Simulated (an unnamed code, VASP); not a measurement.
# K2PaF7: results and run times by method

The system is a crystal of composition K2PaF7. A run at the r²SCAN level (20 atoms, 4×4×3 k mesh) finished in 38 min in VASP, with 1 MPI rank on an Intel Xeon 6975P-C (Granite Rapids).

Starting cell: 20 atoms, space group C2/c, edges of 7.661, 7.661 and 8.145 Å, angles of 121.1°, 121.1° and 52.2°, 15.44 Å³ per atom. Relaxation of the atoms, computed with the unnamed code. Further output: populations, fields on a grid and field gradients. Settings: plane waves to 420 eV with PAW; a 4×4×3 k mesh; no spin polarisation. PBE result: gap 4.07 eV.

Another cell: 20 atoms, space group C2/c, edges of 7.612, 7.612 and 8.096 Å, angles of 121.1°, 121.1° and 52.1°, 15.15 Å³ per atom. Single point with forces, stress and field gradients, computed with VASP 6.6.1. Settings: plane waves to 520 eV with PAW (F, K_sv, Pa); a 4×4×3 k mesh; no spin polarisation. r²SCAN took 38 min with 1 MPI rank on an Intel Xeon 6975P-C (Granite Rapids). Result: gap 4.57 eV, pressure −0.4 GPa, largest force 0.124 eV/Å.

The time of r²SCAN includes a first step with PBE, which took 10 min.

Each step of the r²SCAN run was launched with `mpirun -np 1 vasp_std > vasp.out`.

Each time is the wall time of a single run on a shared host, where other jobs can slow it. Gaps are read on the k mesh, which can miss the band edges. Results belong to these settings; their convergence is not shown here.
